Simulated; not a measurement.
# What PBE and CCSD(T) cost for BH2O2Cl2F

BH2O2Cl2F has 8 atoms, and is taken here as neutral and with spin multiplicity 1. A run at the CCSD(T)/def2-TZVPP level (236 basis functions) needed 23 s, on 8 threads of an Intel Xeon 6975P-C (Granite Rapids). Every run below took under a minute.

Neighbour distances include: B–Cl 1.80 to 1.82 Å, O–O 1.43 Å, B–F 1.34 Å, B–O 1.69 Å. The geometry need not be a minimum. Single points, computed with an electronic-structure code. Each run used 8 threads of an Intel Xeon 6975P-C (Granite Rapids).

| Method | Basis | Energy (hartree) | Correlation energy (hartree) | HOMO–LUMO gap (eV) | Wall time | Notes |
| --- | --- | --- | --- | --- | --- | --- |
| BLYP-D4 | def2-TZVPP (236 functions) | −1196.91473 | – | – | 0.70 s |  |
| PBE-D4 | def2-TZVPP (236 functions) | −1196.29287 | – | – | 0.75 s |  |
| B97M-V | def2-TZVPP (236 functions) | −1196.63691 | – | – | 1.9 s |  |
| r²SCAN-D4 | def2-TZVPP (236 functions) | −1196.76124 | – | – | 1.1 s |  |
| HF | STO-3G (40 functions) | −1180.51668 | – | – | 0.10 s |  |
| B3LYP-D4 | def2-TZVPP (236 functions) | −1196.98554 | – | – | 0.95 s |  |
| PBE0-D4 | def2-TZVPP (236 functions) | −1196.36124 | – | 7.59 | 1.1 s |  |
| ωB97M-V | def2-TZVPP (236 functions) | −1196.82921 | – | – | 2.1 s |  |
| B2PLYP | def2-TZVPP (236 functions) | −1196.51275 | – | – | 1.7 s | 14 frozen orbitals |
| MP2 | def2-QZVPP (428 functions) | −1195.56543 | −1.33702 | – | 6.0 s | 14 frozen orbitals |
| RPA@PBE | def2-TZVPP (236 functions) | −1196.01839 | −1.90190 | – | 1.5 s | 14 frozen orbitals |
| CCSD(T) | def2-TZVPP (236 functions) | −1195.50343 | −1.31219 | – | 23 s | 14 frozen orbitals |

With matching settings and hardware, B2PLYP/def2-TZVPP took about as long as B97M-V/def2-TZVPP, RPA@PBE/def2-TZVPP about 0.81 times as long and CCSD(T)/def2-TZVPP about 12 times as long. A ratio under one can come from fewer iterations or a quieter host. No ratio to B97M-V/def2-TZVPP is drawn for B3LYP-D4/def2-TZVPP or MP2/def2-QZVPP, because of different settings or a very short run.

The CCSD(T)/def2-TZVPP run was launched with `dft run in.yaml --threads 8 --pin off --events-out ev --progress --plain --max-ram 19148MiB`.

Times are wall-clock times, each measured once on a shared host, where other jobs can slow it. The times of the program are those of a development build of December 2026. Unless noted, its times include a search for a lower state from other starts. The results hold for the settings shown, and need not be converged.
